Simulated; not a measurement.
# Timings for C2H6LiO: PBE, MP2 and more

C2H6LiO has 10 atoms, and is taken here as neutral and with spin multiplicity 2. A run at the MP2/def2-QZVPP level (383 basis functions) finished in 39 s, on 4 threads of an Arm Neoverse N1. Every run below took under five minutes.

Neighbour distances: C–O 1.42 Å, Li–O 1.90 Å, C–H 1.09 Å. Single points, computed with an electronic-structure code. Settings: unrestricted. Each run used 4 threads of an Arm Neoverse N1.

| Method | Basis | Energy (hartree) | Correlation energy (hartree) | Wall time | Notes |
| --- | --- | --- | --- | --- | --- |
| LDA | def2-TZVPP | −161.14472 | – | 2.0 s |  |
| PBE-D4 | def2-TZVPP | −162.37520 | – | 3.9 s |  |
| r²SCAN-D4 | def2-TZVPP | −162.49461 | – | 8.0 s |  |
| B3LYP-D4 | def2-TZVPP | −162.61507 | – | 4.9 s |  |
| PBE0-D4 | def2-SVP (81 functions) | −162.21282 | – | 1.7 s |  |
| ωB97M-V | def2-TZVPP | −162.49668 | – | 16 s |  |
| B2PLYP | def2-TZVPP | −162.45515 | – | 8.7 s | 3 frozen orbitals |
| MP2 | def2-QZVPP (383 functions) | −162.25949 | −0.67109 | 39 s | 3 frozen orbitals |
| CCSD(T) | def2-TZVPP | −162.26730 | −0.68745 | 87 s | 3 frozen orbitals |

No ratio to PBE-D4/def2-TZVPP is drawn for the higher levels, because of different settings or searches for a lower state.

The MP2/def2-QZVPP run was launched with `dft run input.yaml --threads 4 --pin off --max-ram 10240MiB --backend cpu --events-out ev --progress --plain --runs-dir out`.

Times are wall-clock times, each measured once on a shared host, where other jobs can slow it. The program was a development build of December 2026, and later builds may differ in speed. Unless noted, its times include a search for a lower state from other starts. The results hold for the settings shown, and need not be converged.
